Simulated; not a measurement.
CH5BFN: results and run times by method

CH5BFN (SMILES CNBF) has 9 atoms, and is taken here as neutral and with spin multiplicity 1. A run at the CCSD(T)/def2-QZVPP level (378 basis functions) needed 10 s, on one NVIDIA H100 GPU and 2 threads of an AMD EPYC 7R13 (Zen 3).

Neighbour distances include: B–F 1.34 Å, C–N 1.44 Å, B–N 1.39 Å, N–H 1.01 Å. Single points, run with an electronic-structure code.

Method        Basis                       Energy (hartree)  Correlation energy (hartree)  HOMO–LUMO gap (eV)  Dipole (D)  Wall time  Hardware                                            Notes
LDA           def2-TZVPP (194 functions)  −218.98885        –                             6.25                –           0.86 s     2 threads, AMD EPYC 7R13 (Zen 3)
BLYP-D4       def2-TZVPP (194 functions)  −220.69389        –                             6.32                –           1.5 s      2 threads, AMD EPYC 7R13 (Zen 3)
B97M-V        def2-TZVPP (194 functions)  −220.71080        –                             7.00                –           5.5 s      2 threads, AMD EPYC 7R13 (Zen 3)
r²SCAN-D4     def2-TZVPP (194 functions)  −220.63100        –                             7.01                2.48        3.1 s      2 threads, AMD EPYC 7R13 (Zen 3)                    also forces
CAM-B3LYP-D4  def2-TZVPP (194 functions)  −220.66737        –                             11.02               –           2.2 s      2 threads, AMD EPYC 7R13 (Zen 3)
HSE06-D4      def2-TZVPP (194 functions)  −220.49232        –                             7.89                –           2.2 s      2 threads, AMD EPYC 7R13 (Zen 3)
PBE0-D4       def2-TZVPP (194 functions)  −220.50388        –                             8.67                –           2.2 s      2 threads, AMD EPYC 7R13 (Zen 3)
PBE-QIDH      def2-TZVPP (194 functions)  −220.47332        –                             –                   –           3.6 s      2 threads, AMD EPYC 7R13 (Zen 3)                    4 frozen orbitals
RPA@PBE       def2-TZVPP (194 functions)  −220.68685        −1.18495                      –                   –           4.1 s      2 threads, AMD EPYC 7R13 (Zen 3)                    4 frozen orbitals
CCSD(T)       def2-TZVPP (194 functions)  −220.33435        −0.79014                      –                   –           3.8 s      1 × NVIDIA H100 + 2 threads, AMD EPYC 7R13 (Zen 3)  4 frozen orbitals
CCSD(T)       def2-QZVPP (378 functions)  −220.39753        −0.84293                      –                   –           10 s       1 × NVIDIA H100 + 2 threads, AMD EPYC 7R13 (Zen 3)  4 frozen orbitals

At the same numerical settings on the same kind of machine, B97M-V/def2-TZVPP took about 3.7 times as long as BLYP-D4/def2-TZVPP, HSE06-D4/def2-TZVPP about 1.4 times and PBE-QIDH/def2-TZVPP about 2.4 times. No ratio to BLYP-D4/def2-TZVPP is drawn for some of the others, because of different hardware or settings or possibly different loads on the hosts.

The CCSD(T)/def2-QZVPP run was launched with:
    dft run in.yaml --threads 2 --pin off --events-out ev --progress --plain --max-ram 22528MiB --backend cuda --devices 0, --max-vram 18GiB

Times are wall-clock times, each measured once on a host shared with other jobs, which makes it rough. Other jobs may have used the GPU too. The times of the program are those of a development build of December 2026. Unless noted, its times include a search for a lower state from other starts. The results hold for the settings shown, and need not be converged.
